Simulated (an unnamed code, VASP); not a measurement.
# The cost of calculations on La3ScSb4

The system is a crystal of composition La3ScSb4. A relaxation of cell and atoms at the r²SCAN+rVV10 level (8 atoms, 4×4×4 k mesh) needed 60 s in the unnamed code, on 4 threads of an Arm Neoverse V1.

Starting cell: 8 atoms, space group I-43m, edges of 6.711 Å, angles of 109.5°, 29.09 Å³ per atom. Relaxation of cell and atoms, run with the unnamed code. Settings: plane waves to 500 eV with PAW; a 4×4×4 k mesh; no spin polarisation. r²SCAN+rVV10 took 60 s on 4 threads of an Arm Neoverse V1. Result: relaxed volume 30.42 Å³/atom, no gap.

Another cell: 8 atoms, space group R3m, edges of 6.413, 6.413 and 8.240 Å, angles of 115.4°, 115.4° and 103°, 29.96 Å³ per atom. Single point with forces, stress and fields on a grid, computed with VASP 6.6.1. Settings: plane waves to 500 eV with PAW (La, Sb, Sc_sv); a 4×4×4 k mesh; no spin polarisation; PBEsol. Result: gap 0.13 eV, pressure 0.0 GPa, largest force 0.017 eV/Å.

The r²SCAN+rVV10 run was launched with `dft run input.yaml --threads 4 --pin off --max-ram 4608MiB --backend cpu --events-out ev --progress --plain --runs-dir out`.

Each time is the wall time of a single run on a shared host, where other jobs can slow it. The unnamed code was a development build of December 2026, and later builds may differ in speed. Gaps are read on the k mesh, which can miss the band edges. Results belong to these settings; their convergence is not shown here.
